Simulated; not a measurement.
Si3H4ClF at 2 levels of theory: results, times and hardware

Si3H4ClF (SMILES F[SiH](Cl)[Si][SiH3]) has 9 atoms, and is taken here as neutral and with spin multiplicity 1. A run at the r²SCAN-D4/def2-SVP level (106 basis functions) needed 1.9 s, on 1 thread of an Intel Xeon 6975P-C (Granite Rapids). Every run below took under ten seconds.

Neighbour distances: Si–Cl 2.06 Å, Si–Si 2.32 Å, Si–F 1.63 Å, Si–H 1.46 to 1.47 Å. Single points, run with an electronic-structure code. Hardware for each run: 1 thread of an Intel Xeon 6975P-C (Granite Rapids).

Method     Basis                     Energy (hartree)  HOMO–LUMO gap (eV)  Wall time  Notes
r²SCAN-D4  def2-SVP (106 functions)  −1430.30224       1.26                1.9 s      no search from other starts
HF         STO-3G (45 functions)     −1411.76697       –                   0.24 s

No cost ratio is given, since the runs differ in settings.

The r²SCAN-D4/def2-SVP run was launched with:
    dft run input.yaml --threads 1 --pin off --max-ram 2610MiB --events-out events.jsonl --progress --plain --runs-dir runs

Times are wall-clock times, each measured once on a shared host, where other jobs can slow it. The times of the program are those of a development build of December 2026. Unless noted, its times include a search for a lower state from other starts. The results hold for the settings shown, and need not be converged.
